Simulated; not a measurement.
C4H12ClN at 3 levels of theory: results, times and hardware

C4H12ClN has 18 atoms, and is taken here with a charge of −1 and with spin multiplicity 2. A run at the PBE-QIDH/def2-TZVPD level (339 basis functions) took 54 s, on 4 threads of an Arm Neoverse V1, building on an earlier run. Every run below took under a minute.

Neighbour distances: C–N 1.49 to 1.51 Å, C–H 1.11 to 1.13 Å. No bond of normal length joins C4H12N and Cl, which come within 2.22 Å. Single points, run with an electronic-structure code. Settings: def2-TZVPD (339 functions); unrestricted; no search from other starts. Each one ran with 4 threads of an Arm Neoverse V1.

Method    Energy (hartree)  Wall time  Notes
PBE-D4    −674.18654        12 s       started from an earlier run
PBE0-D4   −674.25091        30 s
PBE-QIDH  −674.11610        54 s       10 frozen orbitals; started from an earlier run

No ratio to PBE-D4 is drawn for PBE0-D4 or PBE-QIDH, because of different settings or a start from an earlier run. The highest filled level lies above zero in at least one run, where the extra charge is then held only by the finite basis.

The PBE-QIDH run was launched with:
    dft run in.yaml --threads 4 --pin off --events-out ev --progress --plain --max-ram 4787MiB

Times are wall-clock times, each measured once on a host shared with other jobs, which makes it rough. The times of the program are those of a development build of December 2026. The results hold for the settings shown, and need not be converged.
